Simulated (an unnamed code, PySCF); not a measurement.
# C2H7GaSe: results and run times by method

C2H7GaSe (SMILES [CH3][GaH][Se]C) has 11 atoms, and is taken here as neutral and with spin multiplicity 1. A run at the CCSD(T)/def2-TZVPP level (256 basis functions) needed 5.4 min in the unnamed code, on 4 threads of an Arm Neoverse V2.

Neighbour distances include: Ga–Se 2.32 Å, C–Se 1.96 Å, Ga–C 1.96 Å, Ga–H 1.57 Å. Single points, run with the unnamed code. Each one ran with 4 threads of an Arm Neoverse V2.

| Method | Basis | Energy (hartree) | Correlation energy (hartree) | HOMO–LUMO gap (eV) | Dipole (D) | Wall time | Notes |
| --- | --- | --- | --- | --- | --- | --- | --- |
| BLYP-D4 | def2-TZVPP (256 functions) | −4406.96747 | – | 3.70 | – | 2.8 s |  |
| revPBE-D4 | def2-TZVPP (256 functions) | −4406.55766 | – | 3.84 | – | 2.6 s |  |
| B97M-V | def2-TZVPP (256 functions) | −4406.09352 | – | 4.16 | – | 14 s |  |
| r²SCAN-D4 | def2-TZVPP (256 functions) | −4406.82771 | – | 4.25 | 2.13 | 6.5 s | also forces |
| HSE06-D4 | def2-TZVPP (256 functions) | −4406.26410 | – | 4.83 | – | 4.9 s |  |
| PBE0-D4 | def2-TZVPP (256 functions) | −4406.26742 | – | 5.59 | – | 4.3 s |  |
| r²SCANh-D4 | def2-TZVPP (256 functions) | −4406.81140 | – | 4.91 | – | 7.5 s |  |
| PBE-QIDH | def2-TZVPP (256 functions) | −4405.59699 | – | – | – | 7.5 s | 20 frozen orbitals |
| MP2 | def2-QZVPP (502 functions) | −4404.49752 | −1.43726 | – | – | 33 s | 20 frozen orbitals |
| RPA@PBE | def2-TZVPP (256 functions) | −4404.29222 | −1.39049 | – | – | 7.0 s | 20 frozen orbitals |
| CCSD(T) | def2-TZVPP (256 functions) | −4403.89910 | −0.93004 | – | – | 5.4 min | 20 frozen orbitals |

With matching settings and hardware, PBE-QIDH/def2-TZVPP took about 2.7 times as long as BLYP-D4/def2-TZVPP, RPA@PBE/def2-TZVPP about 2.5 times and CCSD(T)/def2-TZVPP about 120 times. No ratio to BLYP-D4/def2-TZVPP is drawn for r²SCAN-D4/def2-TZVPP or MP2/def2-QZVPP, since the runs differ in settings.

Neighbour distances include: Ga–Se 2.32 Å, C–Se 1.96 Å, Ga–C 1.96 Å, Ga–H 1.57 Å. Single points with forces, computed with PySCF 2.14.0. Hardware for each run: 1 thread of an Intel Xeon at 2.7 GHz.

| Method | Basis | Energy (hartree) | Correlation energy (hartree) | HOMO–LUMO gap (eV) | Dipole (D) | Notes |
| --- | --- | --- | --- | --- | --- | --- |
| PBE | pcseg-1 (117 functions) | −4405.60185 | – | 3.80 | 2.05 |  |
| r²SCAN | pcseg-1 (117 functions) | −4406.27409 | – | 4.28 | 2.18 |  |
| HF | def2-SVP (127 functions) | −4402.33300 | – | 10.79 | 2.24 |  |
| PBE0 | def2-SVP (127 functions) | −4405.62784 | – | 5.58 | 2.10 |  |
| MP2 | 6-311G** (166 functions) | −4403.68157 | −0.81147 | – | – | 20 frozen orbitals |

The CCSD(T)/def2-TZVPP run was launched with `dft run in.yaml --threads 4 --pin off --events-out ev --progress --plain --max-ram 10444MiB`.

Times are wall-clock times, each measured once on a host shared with other jobs, which makes it rough. The times of the unnamed code are those of a development build of December 2026. Unless noted, its times include a search for a lower state from other starts. The results hold for the settings shown, and need not be converged.
